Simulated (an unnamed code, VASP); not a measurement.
# How long does HSE06 take for Ca8Zr2Ti6O24?

The system is a supercell of composition Ca8Zr2Ti6O24. A run at the HSE06 level (40 atoms, 1×1×1 shifted k mesh) needed 11 s in the unnamed code, on one NVIDIA GB300 GPU and 8 threads of an Arm Neoverse V2.

Cell: 40 atoms, edges of 7.683 Å, angles of 90°, 11.34 Å³ per atom. Single point with forces, populations and analysis of states, computed with the unnamed code. Settings: plane waves to 420 eV with PAW; a 1×1×1 shifted k mesh; no spin polarisation; symmetry off. HSE06 took 11 s on one NVIDIA GB300 GPU and 8 threads of an Arm Neoverse V2. Result: gap 5.04 eV, largest force 0.176 eV/Å.

Cell: 40 atoms, edges of 7.683 Å, angles of 90°, 11.34 Å³ per atom. Its atoms' positions may differ from those above. Single point with forces and stress, run with VASP 6.6.1. Settings: plane waves to 520 eV with PAW (Ca_sv, O, Ti_sv, Zr_sv); a 1×1×1 shifted k mesh; no spin polarisation; symmetry off; PBEsol. Result: gap 3.03 eV, pressure 2.8 GPa, largest force 0.059 eV/Å.

The HSE06 run was launched with `dft run in.yaml --threads 8 --pin off --max-ram 118750MiB --runs-dir r --events-out ev --progress --plain --backend cuda --devices 0,`.

Times are wall-clock times, each measured once on a shared host, where other jobs can slow it. Other jobs may have used the GPU too. The unnamed code was a development build of December 2026, and later builds may differ in speed. Gaps lie between the cell's highest filled and lowest empty level on the k mesh. The 1×1×1 mesh is coarse, and a denser one would cost more. Results belong to these settings; their convergence is not shown here.
